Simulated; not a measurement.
# Timings for C2H4Na: PBE, B3LYP and more

C2H4Na (SMILES C[CH-][Na]) has 7 atoms, and is taken here with a charge of −1 and with spin multiplicity 1. A run at the B3LYP-D4/def2-TZVPPD level (177 basis functions) needed 8.5 s, on 2 threads of an Arm Neoverse V2.

Neighbour distances: Na–C 2.39 Å, C–C 1.51 Å, C–H 1.10 to 1.11 Å. Single points, computed with an electronic-structure code. Settings: def2-TZVPPD (177 functions). Hardware for each run: 2 threads of an Arm Neoverse V2.

| Method | Energy (hartree) | HOMO–LUMO gap (eV) | Wall time |
| --- | --- | --- | --- |
| PBE-D4 | −240.61596 | – | 6.0 s |
| r²SCAN-D4 | −240.74976 | – | 11 s |
| B3LYP-D4 | −240.86349 | – | 8.5 s |
| PBE0-D4 | −240.62827 | 1.14 | 3.2 s |
| ωB97M-V | −240.75187 | – | 12 s |

With matching settings and hardware, r²SCAN-D4 took about 1.8 times as long as PBE-D4, and ωB97M-V about 1.9 times. The highest filled level lies above zero in at least one run, where the extra charge is then held only by the finite basis.

The B3LYP-D4 run was launched with `dft run in.yaml --threads 2 --pin off --events-out ev --progress --plain --max-ram 4352MiB`.

Times are wall-clock times, each measured once on a host shared with other jobs, which makes it rough. The times of the program are those of a development build of December 2026. Unless noted, its times include a search for a lower state from other starts. The results hold for the settings shown, and need not be converged.
